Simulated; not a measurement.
C4H8OSSi at 2 levels of theory: results, times and hardware

C4H8OSSi (SMILES C=C1CCS[SiH]1O) has 15 atoms, and is taken here as neutral and with spin multiplicity 3, which need not be its ground state. A run at the PBE0/def2-SVPD level (218 basis functions) finished in 11 s, on 4 threads of an Arm Neoverse V1.

Neighbour distances include: Si–S 2.16 Å, C–S 1.86 Å, Si–O 1.67 Å, Si–C 1.89 Å. Single point, computed with an electronic-structure code. Settings: def2-SVPD (218 functions); unrestricted. PBE0 took 11 s on 4 threads of an Arm Neoverse V1. Result: energy −919.17112 hartree.

Another geometry was used too. Neighbour distances include: Si–S 2.15 Å, C–S 1.84 Å, Si–O 1.62 Å, Si–C 1.89 Å. Single point, run with an electronic-structure code. Settings: def2-SVP (146 functions); unrestricted; no search from other starts. r²SCAN-D4 took 4.8 s on 4 threads of an Arm Neoverse V1. Result: energy −919.48557 hartree.

The PBE0/def2-SVPD run was launched with:
    dft run input.yaml --threads 4 --pin off --max-ram 7830MiB --events-out events.jsonl --progress --plain --runs-dir runs

Times are wall-clock times, each measured once on a host shared with other jobs, which makes it rough. The times of the program are those of a development build of December 2026. Unless noted, its times include a search for a lower state from other starts. Results belong to these settings; their convergence is not shown here.
